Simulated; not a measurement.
The cost of calculations on CH3GeLiSn

CH3GeLiSn (SMILES [Li-]1[Ge+]2[CH2][SnH]12) has 7 atoms, and is taken here as neutral and with spin multiplicity 1. A run at the r²SCAN-D4/def2-SVP level (96 basis functions) took 2.3 s, on 2 threads of an Arm Neoverse V1. Every run below took under ten seconds.

Neighbour distances include: Sn–Ge 2.88 Å, Sn–C 2.26 Å, Li–Sn 2.68 Å, Ge–C 1.93 Å. Single points, run with an electronic-structure code. Each run used 2 threads of an Arm Neoverse V1.

Method     Basis                    Energy (hartree)  Wall time  Notes
r²SCAN-D4  def2-SVP (96 functions)  −2338.45758       2.3 s      no search from other starts; core potential
HF         STO-3G (58 functions)    −8061.48477       0.62 s

No ratio is drawn from the two times, since the runs differ in settings.

The r²SCAN-D4/def2-SVP run was launched with:
    dft run input.yaml --threads 2 --pin off --max-ram 4350MiB --events-out events.jsonl --progress --plain --runs-dir runs

Each time is the wall time of a single run on a host shared with other jobs, which makes it rough. The times of the program are those of a development build of December 2026. Unless noted, its times include a search for a lower state from other starts. Results belong to these settings; their convergence is not shown here.
